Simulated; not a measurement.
# MgSiPH5 at 2 levels of theory: results, times and hardware

MgSiPH5 has 8 atoms, and is taken here as neutral and with spin multiplicity 1. A run at the r²SCAN-D4/def2-SVP level (79 basis functions) finished in 1.6 s, on 2 threads of an Intel Xeon at 2.7 GHz. Every run below took under ten seconds.

Neighbour distances: Si–P 2.07 Å, Mg–P 2.42 Å, Si–H 1.46 to 1.49 Å, Mg–H 1.64 Å. No bond of normal length joins MgSiPH3, H and H, which come within 0.83 Å. Single points, computed with an electronic-structure code. Each one ran with 2 threads of an Intel Xeon at 2.7 GHz.
- r²SCAN-D4 (def2-SVP, 79 functions; no search from other starts): 1.6 s; energy −833.51326 hartree
- HF (STO-3G, 32 functions): 0.12 s; energy −822.37794 hartree

No cost ratio is given, since the runs differ in settings.

The r²SCAN-D4/def2-SVP run was launched with `dft run input.yaml --threads 2 --pin off --max-ram 4350MiB --events-out events.jsonl --progress --plain --runs-dir runs`.

Each time is the wall time of a single run on a shared host, where other jobs can slow it. The program was a development build of December 2026, and later builds may differ in speed. Unless noted, its times include a search for a lower state from other starts. Results belong to these settings; their convergence is not shown here.
